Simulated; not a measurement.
# What PBE and CCSD(T) cost for B2N2

B2N2 has 4 atoms, and is taken here with a charge of −1 and with spin multiplicity 2. A run at the CCSD(T)/def2-TZVPPD level (148 basis functions) took 30 s, on 4 threads of an Arm Neoverse V2, building on an earlier run. Every run below took under a minute.

Neighbour distances: B–N 1.29 Å, B–B 1.59 Å. Single points, computed with an electronic-structure code. Settings: unrestricted; no search from other starts; started from an earlier run. Each one ran with 4 threads of an Arm Neoverse V2.
- PBE-D4 (def2-TZVPD, 148 functions; also forces): 9.5 s; energy −159.02970 hartree
- r²SCAN-D4 (def2-TZVPD, 148 functions): 11 s; energy −159.13252 hartree
- HF (def2-TZVPD, 148 functions): 1.7 s; energy −158.27781 hartree
- PBE0-D4 (def2-TZVPD, 148 functions): 5.5 s; energy −159.01951 hartree
- r²SCAN0-D4 (def2-TZVPD, 148 functions): 18 s; energy −159.10069 hartree
- CCSD(T) (def2-TZVPPD, 148 functions; 4 frozen orbitals): 30 s; energy −158.87013 hartree, correlation energy −0.59232 hartree

No ratio to PBE-D4/def2-TZVPD is drawn for the higher levels, since the runs differ in settings. ⟨S²⟩ of the unrestricted determinant reaches 1.26, against 0.75 for a pure spin state. The T1 diagnostic reaches 0.059, so coupled cluster is less dependable here than usual.

The CCSD(T)/def2-TZVPPD run was launched with `dft run in.yaml --threads 4 --pin off --events-out ev --progress --plain --max-ram 3916MiB`.

Each time is the wall time of a single run on a shared host, where other jobs can slow it. The program was a development build of December 2026, and later builds may differ in speed. Results belong to these settings; their convergence is not shown here.
